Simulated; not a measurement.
# The cost of calculations on PbI2

The system is a crystal of composition PbI2. A run at the HSE06 level (6 atoms, 6×6×2 k mesh) finished in 1.9 min, on one NVIDIA H100 GPU and 2 threads of an AMD EPYC 7R13 (Zen 3). Every run below took under five minutes.

Cell: 6 atoms, space group P6_3mc, edges of 4.561, 4.561 and 14.130 Å, angles of 90°, 90° and 120°, 42.43 Å³ per atom. Single points with forces, stress and bands on a path, computed with an electronic-structure code. Settings: a 6×6×2 k mesh; no spin polarisation.

| Method | Basis | Gap (eV) | Pressure (GPa) | Largest force (eV/Å) | Wall time | Hardware | Notes |
| --- | --- | --- | --- | --- | --- | --- | --- |
| PBE | PAW, 420 eV | 2.24 | 1.3 | 0.048 | 9.6 s | 2 threads, Arm Neoverse V2 |  |
| r²SCAN | PAW, 500 eV | 2.64 | 0.7 | 0.008 | 18 s | 2 threads, AMD EPYC 7R13 (Zen 3) | also fields on a grid |
| HF | PAW, 420 eV | 8.09 | 4.3 | 0.197 | 2.5 min | 1 × NVIDIA H100 + 2 threads, AMD EPYC 7R13 (Zen 3) |  |
| HSE06 | PAW, 420 eV | 2.94 | 0.7 | 0.074 | 1.9 min | 1 × NVIDIA H100 + 2 threads, AMD EPYC 7R13 (Zen 3) |  |
| PBE0 | PAW, 420 eV | 3.58 | 0.7 | 0.073 | 2.0 min | 1 × NVIDIA H100 + 2 threads, AMD EPYC 7R13 (Zen 3) | also fields on a grid |

No ratio to PBE is drawn for r²SCAN, HSE06 or PBE0, since the runs differ in hardware or settings. The gap is 0.70 eV wider with HSE06 than with PBE.

Starting cell: 6 atoms, space group P6_3mc, edges of 4.558, 4.558 and 13.984 Å, angles of 90°, 90° and 120°, 41.93 Å³ per atom. Relaxations of cell and atoms, computed with an electronic-structure code. Settings: a 6×6×2 k mesh; no spin polarisation. Each one ran with 2 threads of an AMD EPYC 7R13 (Zen 3).

| Method | Basis | Relaxed volume (Å³/atom) | Gap (eV) | Wall time |
| --- | --- | --- | --- | --- |
| PBE-D4 | PAW, 420 eV | 41.77 | 2.19 | 15 s |
| r²SCAN+rVV10 | PAW, 500 eV | 42.43 | 2.59 | 1.7 min |

No ratio is drawn from the two times, since the runs differ in settings.

The r²SCAN+rVV10 run was launched with `dft run input.yaml --threads 2 --pin off --max-ram 20275MiB --backend cpu --events-out ev --progress --plain --runs-dir out`.

Each time is the wall time of a single run on a host shared with other jobs, which makes it rough. Other jobs may have used the GPU too. The times of the program are those of a development build of December 2026. Gaps are read on the k mesh, which can miss the band edges. Results belong to these settings; their convergence is not shown here.
